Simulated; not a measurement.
# KLiBeF4: results and run times by method

The system is a crystal of composition KLiBeF4. A run at the r²SCAN level (14 atoms, 5×5×3 k mesh) finished in 51 s, on 1 thread of an Arm Neoverse N1. Every run below took under a minute.

Cell: 14 atoms, space group P6_3, edges of 5.015, 5.015 and 8.571 Å, angles of 90°, 90° and 120°, 13.33 Å³ per atom. Single points with forces, stress, populations and field gradients, run with an electronic-structure code. Settings: a 5×5×3 k mesh; no spin polarisation. Hardware for each run: 1 thread of an Arm Neoverse N1.
- PBE (plane waves to 420 eV with PAW): 23 s; gap 7.13 eV, pressure 2.8 GPa, largest force 0.091 eV/Å
- r²SCAN (plane waves to 500 eV with PAW; also fields on a grid): 51 s; gap 7.82 eV, pressure 0.0 GPa, largest force 0.079 eV/Å

No ratio is drawn from the two times, since the runs differ in settings.

The r²SCAN run was launched with `dft run input.yaml --threads 1 --pin off --max-ram 2560MiB --backend cpu --events-out ev --progress --plain --runs-dir out`.

Times are wall-clock times, each measured once on a shared host, where other jobs can slow it. The program was a development build of December 2026, and later builds may differ in speed. Gaps are read on the k mesh, which can miss the band edges. The results hold for the settings shown, and need not be converged.
